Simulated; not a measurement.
# Zn15Te17: results and run times by method

The system is a supercell of composition Zn15Te17. A run at the HSE06 level (32 atoms, 1×1×1 shifted k mesh) took 2.4 min, on 8 threads of an Arm Neoverse V2, building on an earlier run.

Cell: 32 atoms, edges of 10.593 Å, angles of 109.5°, 28.60 Å³ per atom. Single points with forces, run with an electronic-structure code. Settings: a 1×1×1 shifted k mesh; no spin polarisation. Each one ran with 8 threads of an Arm Neoverse V2.
- PBE (plane waves to 550 eV with PAW (an earlier set)): 16 s; gap 1.23 eV, largest force 0.029 eV/Å
- r²SCAN (plane waves to 500 eV with PAW (an earlier set)): 14 s; gap 1.41 eV, largest force 0.251 eV/Å
- HSE06 (plane waves to 420 eV with PAW (an earlier set); started from an earlier run; also populations and analysis of states): 2.4 min; largest force 0.182 eV/Å

No ratio to PBE is drawn for r²SCAN or HSE06, since the runs differ in settings. At one k point in this cell, the results of HSE06 may be off.

The HSE06 run was launched with `dft run input.yaml --threads 8 --pin off --max-ram 18841MiB --backend cpu --events-out ev --progress --plain --runs-dir out`.

Each time is the wall time of a single run on a shared host, where other jobs can slow it. The program was a development build of December 2026, and later builds may differ in speed. Gaps lie between the cell's highest filled and lowest empty level on the k mesh. The 1×1×1 mesh is coarse, and a denser one would cost more. Results belong to these settings; their convergence is not shown here.
